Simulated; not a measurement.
C2H5BrTe at 12 levels of theory: results, times and hardware

C2H5BrTe (SMILES CC(Br)[TeH]) has 9 atoms, and is taken here as neutral and with spin multiplicity 1. A run at the CCSD(T)/def2-TZVPP level (230 basis functions) needed 4.4 min, on 4 threads of an Arm Neoverse V1. Every run below took under five minutes.

Neighbour distances include: C–Te 2.16 Å, C–Br 1.95 Å, C–C 1.50 Å, Te–H 1.66 Å. Single points, computed with an electronic-structure code. Settings: core potential. Each one ran with 4 threads of an Arm Neoverse V1.

Method      Basis                       Energy (hartree)  Correlation energy (hartree)  HOMO–LUMO gap (eV)  Dipole (D)  Wall time  Notes
BLYP-D4     def2-TZVPP (230 functions)  −2921.36475       –                             3.33                –           2.3 s
revPBE-D4   def2-TZVPP (230 functions)  −2921.24586       –                             3.42                –           2.4 s
B97M-V      def2-TZVPP (230 functions)  −2920.95163       –                             3.83                –           12 s
r²SCAN-D4   def2-TZVPP (230 functions)  −2921.46312       –                             3.81                1.96        6.5 s      also forces
HF          def2-mTZVP (125 functions)  −2918.05333       –                             –                   2.13        1.4 s      no search from other starts; also forces
HSE06-D4    def2-TZVPP (230 functions)  −2921.04121       –                             4.53                –           4.0 s
PBE0-D4     def2-TZVPP (230 functions)  −2921.04393       –                             5.30                –           3.8 s
r²SCANh-D4  def2-TZVPP (230 functions)  −2921.44824       –                             4.51                –           6.5 s
PBE-QIDH    def2-TZVPP (230 functions)  −2920.55532       –                             –                   –           7.5 s      15 frozen orbitals
MP2         def2-QZVPP (435 functions)  −2919.73450       −1.60099                      –                   –           24 s       15 frozen orbitals
RPA@PBE     def2-TZVPP (230 functions)  −2919.63295       −1.60387                      –                   –           6.5 s      15 frozen orbitals
CCSD(T)     def2-TZVPP (230 functions)  −2919.21909       −1.14054                      –                   –           4.4 min    15 frozen orbitals

At the same numerical settings on the same kind of machine, PBE-QIDH/def2-TZVPP took about 3.3 times as long as BLYP-D4/def2-TZVPP, RPA@PBE/def2-TZVPP about 2.8 times and CCSD(T)/def2-TZVPP about 110 times. No ratio to BLYP-D4/def2-TZVPP is drawn for r²SCAN-D4/def2-TZVPP or MP2/def2-QZVPP, since the runs differ in settings.

The CCSD(T)/def2-TZVPP run was launched with:
    dft run in.yaml --threads 4 --pin off --events-out ev --progress --plain --max-ram 10444MiB

Times are wall-clock times, each measured once on a shared host, where other jobs can slow it. The program was a development build of December 2026, and later builds may differ in speed. Unless noted, its times include a search for a lower state from other starts. Results belong to these settings; their convergence is not shown here.
